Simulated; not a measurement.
# How long does PBE0 take for C2H8O2Ti?

C2H8O2Ti (SMILES [CH3][Ti]([CH3])([OH])[OH]) has 13 atoms, and is taken here as neutral and with spin multiplicity 3, which need not be its ground state. A run at the PBE0/def2-SVPD level (184 basis functions) needed 26 s, on 2 threads of an Arm Neoverse V1. Every run below took under a minute.

Neighbour distances: Ti–O 1.76 Å, Ti–C 2.07 Å, O–H 0.96 Å, C–H 1.10 Å. Single point, run with an electronic-structure code. Settings: def2-SVPD (184 functions); unrestricted. PBE0 took 26 s on 2 threads of an Arm Neoverse V1. Result: energy −1080.19374 hartree.

Another geometry was used too. Neighbour distances: Ti–O 1.79 Å, Ti–C 2.07 Å, O–H 0.96 Å, C–H 1.10 to 1.11 Å. Single point, run with an electronic-structure code. Settings: def2-SVP (127 functions); unrestricted; no search from other starts. r²SCAN-D4 took 8.4 s on 2 threads of an Arm Neoverse V1. Result: energy −1080.48597 hartree.

The PBE0/def2-SVPD run was launched with `dft run input.yaml --threads 2 --pin off --max-ram 6090MiB --events-out events.jsonl --progress --plain --runs-dir runs`.

Times are wall-clock times, each measured once on a host shared with other jobs, which makes it rough. The program was a development build of December 2026, and later builds may differ in speed. Unless noted, its times include a search for a lower state from other starts. Results belong to these settings; their convergence is not shown here.
